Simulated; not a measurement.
# What PBE and HSE06 cost for LuBi2O4Br

The system is a crystal of composition LuBi2O4Br. A run at the HSE06 level (8 atoms, 4×4×2 k mesh) needed 70 s, on one NVIDIA H100 GPU and 2 threads of an AMD EPYC 7R13 (Zen 3). Every run below took under five minutes.

Cell: 8 atoms, space group P4/mmm, edges of 3.836, 3.836 and 9.123 Å, angles of 90°, 16.78 Å³ per atom. Single points with forces, stress and bands on a path, computed with an electronic-structure code. Settings: no spin polarisation.

| Method | Basis | k mesh | Gap (eV) | Pressure (GPa) | Largest force (eV/Å) | Wall time | Hardware | Notes |
| --- | --- | --- | --- | --- | --- | --- | --- | --- |
| PBE | PAW, 420 eV | 6×6×4 | 1.41 | 5.0 | 0.497 | 10 s | 2 threads, AMD EPYC 7R13 (Zen 3) |  |
| r²SCAN | PAW, 500 eV | 6×6×4 | 1.85 | 1.4 | 0.018 | 12 s | 2 threads, AMD EPYC 7R13 (Zen 3) |  |
| HSE06 | PAW, 420 eV | 4×4×2 | 2.33 | 0.8 | 0.296 | 70 s | 1 × NVIDIA H100 + 2 threads, AMD EPYC 7R13 (Zen 3) |  |
| PBE0 | PAW, 420 eV | 4×4×2 | 3.00 | 0.8 | 0.299 | 74 s | 1 × NVIDIA H100 + 2 threads, AMD EPYC 7R13 (Zen 3) | also fields on a grid |

No ratio to PBE is drawn for r²SCAN, HSE06 or PBE0, since the runs differ in hardware or settings.

Starting cell: 8 atoms, space group P4/mmm, edges of 3.899, 3.899 and 9.257 Å, angles of 90°, 17.59 Å³ per atom. Relaxations of cell and atoms, run with an electronic-structure code. Settings: an 8×8×4 k mesh; no spin polarisation. Each run used 2 threads of an Intel Xeon Platinum 8488C (Sapphire Rapids).

| Method | Basis | Relaxed volume (Å³/atom) | Gap (eV) | Wall time |
| --- | --- | --- | --- | --- |
| PBE | PAW, 420 eV | 17.65 | 1.40 | 76 s |
| r²SCAN | PAW, 500 eV | 17.10 | 1.89 | 1.9 min |

No cost ratio is given, since the runs differ in settings.

The r²SCAN (relaxation) run was launched with `dft run input.yaml --threads 2 --pin off --max-ram 5632MiB --backend cpu --events-out ev --progress --plain --runs-dir out`.

Times are wall-clock times, each measured once on a host shared with other jobs, which makes it rough. Other jobs may have used the GPU too. The times of the program are those of a development build of December 2026. Gaps are read on the k mesh, which can miss the band edges. Results belong to these settings; their convergence is not shown here.
